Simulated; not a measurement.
What HF and r²SCAN cost for Si2SbF

Si2SbF (SMILES [F][Sb]=[Si]=[Si]) has 4 atoms, and is taken here as neutral and with spin multiplicity 3, which need not be its ground state. A run at the r²SCAN-D4/def2-SVP level (76 basis functions) took 2.8 s, on 2 threads of an Intel Xeon at 2.7 GHz.

Neighbour distances: Si–Sb 2.51 Å, Sb–F 2.13 Å, Si–Si 2.18 Å. Single points, computed with an electronic-structure code. Settings: unrestricted. Each run used 2 threads of an Intel Xeon at 2.7 GHz.

Method     Basis                    Energy (hartree)  Wall time  Notes
r²SCAN-D4  def2-SVP (76 functions)  −918.72048        2.8 s      no search from other starts; core potential
HF         STO-3G (50 functions)    −6920.42779       14 s

No cost ratio is given, since the runs differ in settings. ⟨S²⟩ of the unrestricted determinant reaches 3.19, against 2.00 for a pure spin state.

The r²SCAN-D4/def2-SVP run was launched with:
    dft run input.yaml --threads 2 --pin off --max-ram 4350MiB --events-out events.jsonl --progress --plain --runs-dir runs

Times are wall-clock times, each measured once on a shared host, where other jobs can slow it. The program was a development build of December 2026, and later builds may differ in speed. Unless noted, its times include a search for a lower state from other starts. The results hold for the settings shown, and need not be converged.
